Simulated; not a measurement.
# Timings for Hf32AsHO63: PBEsol and HSE06

The system is a supercell of composition Hf32AsHO63 with a charge of −1 per cell. A run at the HSE06 level (97 atoms, 1×1×1 shifted k mesh) took 1.8 min, on one NVIDIA GB200 GPU and 8 threads of an Arm Neoverse V2.

Cell: 97 atoms, edges of 10.457, 10.035 and 10.083 Å, angles of 90°, 10.91 Å³ per atom. Single point with forces, populations and analysis of states, computed with an electronic-structure code. Settings: plane waves to 420 eV with PAW; a 1×1×1 shifted k mesh; spin-polarised; symmetry off. HSE06 took 1.8 min on one NVIDIA GB200 GPU and 8 threads of an Arm Neoverse V2. Result: gap 1.03 eV, largest force 0.504 eV/Å, net moment 1.00 μB.

The forces show that the atoms are well away from equilibrium.

Starting cell: 97 atoms, edges of 10.457, 10.035 and 10.083 Å, angles of 90°, 10.91 Å³ per atom. Its atoms' positions may differ from those above. Relaxation of the atoms, computed with an electronic-structure code. Further output: populations. Settings: plane waves to 420 eV with PAW; a 1×1×1 shifted k mesh; spin-polarised; symmetry off. PBEsol took 23 s on one NVIDIA GB200 GPU and 8 threads of an Arm Neoverse V2. Result: gap 0.25 eV, net moment 1.00 μB.

The HSE06 run was launched with `dft run in.yaml --threads 8 --pin off --max-ram 118750MiB --runs-dir r --events-out ev --progress --plain --backend cuda --devices 0, --max-vram 170GiB`.

Times are wall-clock times, each measured once on a shared host, where other jobs can slow it. Other jobs may have used the GPU too. The times of the program are those of a development build of December 2026. With spin, its times can include a search for a lower state. Gaps lie between the cell's highest filled and lowest empty level on the k mesh. Results belong to these settings; their convergence is not shown here.
